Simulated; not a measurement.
# GeH2O2F: results and run times by method

GeH2O2F has 6 atoms, and is taken here as neutral and with spin multiplicity 2. A run at the CCSD(T)/def2-SVP level (84 basis functions) finished in 60 s, on 1 thread of an Arm Neoverse V2. Every run below took under five minutes.

Neighbour distances: Ge–F 1.74 Å, Ge–O 1.76 to 1.80 Å, Ge–H 1.52 Å, O–H 0.97 Å. Single points, computed with an electronic-structure code. Settings: def2-SVP (84 functions); unrestricted. Each run used 1 thread of an Arm Neoverse V2.

| Method | Energy (hartree) | Correlation energy (hartree) | Wall time | Notes |
| --- | --- | --- | --- | --- |
| PBE | −2327.46217 | – | 9.3 s |  |
| r²SCAN | −2327.91171 | – | 35 s |  |
| HF | −2325.25676 | – | 5.7 s |  |
| B3LYP | −2328.07144 | – | 9.9 s |  |
| PBE0-D4 | −2327.51666 | – | 11 s |  |
| ωB97M-V | −2327.84347 | – | 45 s |  |
| MP2 | −2325.99498 | −0.73822 | 9.0 s | 12 frozen orbitals |
| CCSD(T) | −2326.02544 | −0.76867 | 60 s | 12 frozen orbitals |

No ratio to PBE is drawn for the higher levels, because of different settings or searches for a lower state. MP2 gives 96 % of the correlation energy of CCSD(T).

The CCSD(T) run was launched with `dft run run.yaml --threads 1 --pin off --max-ram 3480MiB --events-out events.jsonl --progress --plain --runs-dir runs`.

Times are wall-clock times, each measured once on a host shared with other jobs, which makes it rough. The program was a development build of December 2026, and later builds may differ in speed. Unless noted, its times include a search for a lower state from other starts. The results hold for the settings shown, and need not be converged.
